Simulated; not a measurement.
How long does r²SCAN take for BSiOCl?

BSiOCl (SMILES [Si]O[B]Cl) has 4 atoms, and is taken here as neutral and with spin multiplicity 3, which need not be its ground state. A run at the r²SCAN-D4/def2-SVP level (64 basis functions) finished in 0.99 s, on 2 threads of an Intel Xeon 6975P-C (Granite Rapids).

Neighbour distances: B–Cl 1.75 Å, Si–O 1.64 Å, B–O 1.29 Å. Single points, computed with an electronic-structure code. Settings: unrestricted. Each run used 2 threads of an Intel Xeon 6975P-C (Granite Rapids).

Method     Basis                    Energy (hartree)  Wall time  Notes
r²SCAN-D4  def2-SVP (64 functions)  −849.33143        0.99 s     no search from other starts
HF         STO-3G (28 functions)    −838.39567        0.36 s

No ratio is drawn from the two times, since the runs differ in settings.

The r²SCAN-D4/def2-SVP run was launched with:
    dft run input.yaml --threads 2 --pin off --max-ram 4350MiB --events-out events.jsonl --progress --plain --runs-dir runs

Times are wall-clock times, each measured once on a host shared with other jobs, which makes it rough. The times of the program are those of a development build of December 2026. Unless noted, its times include a search for a lower state from other starts. The results hold for the settings shown, and need not be converged.
